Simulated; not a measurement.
InH2OF3 at 8 levels of theory: results, times and hardware

InH2OF3 has 7 atoms, and is taken here with a charge of +1 and with spin multiplicity 2. A run at the MP2/def2-SVP level (92 basis functions) finished in 35 s, on 1 thread of an Arm Neoverse V1. Every run below took under five minutes.

Neighbour distances: In–F 1.93 to 1.94 Å, In–O 2.26 Å, O–H 0.97 Å. Single points, computed with an electronic-structure code. Settings: def2-SVP (92 functions); unrestricted; core potential. Hardware for each run: 1 thread of an Arm Neoverse V1.

Method     Energy (hartree)  Correlation energy (hartree)  Wall time  Notes
PBE        −565.09438        –                             75 s
SVWN5      −562.68862        –                             35 s
HF         −562.90094        –                             25 s
B3LYP      −565.48800        –                             2.7 min
CAM-B3LYP  −565.29304        –                             99 s
PBE0       −565.05574        –                             2.0 min
B2PLYP     −564.85299        –                             2.6 min    8 frozen orbitals
MP2        −563.69901        −0.79807                      35 s       8 frozen orbitals

No ratio to PBE is drawn for the higher levels, because of searches for a lower state.

The MP2 run was launched with:
    dft run run.yaml --threads 1 --pin off --max-ram 2610MiB --events-out events.jsonl --progress --plain --runs-dir runs

Each time is the wall time of a single run on a host shared with other jobs, which makes it rough. The program was a development build of December 2026, and later builds may differ in speed. Unless noted, its times include a search for a lower state from other starts. The results hold for the settings shown, and need not be converged.
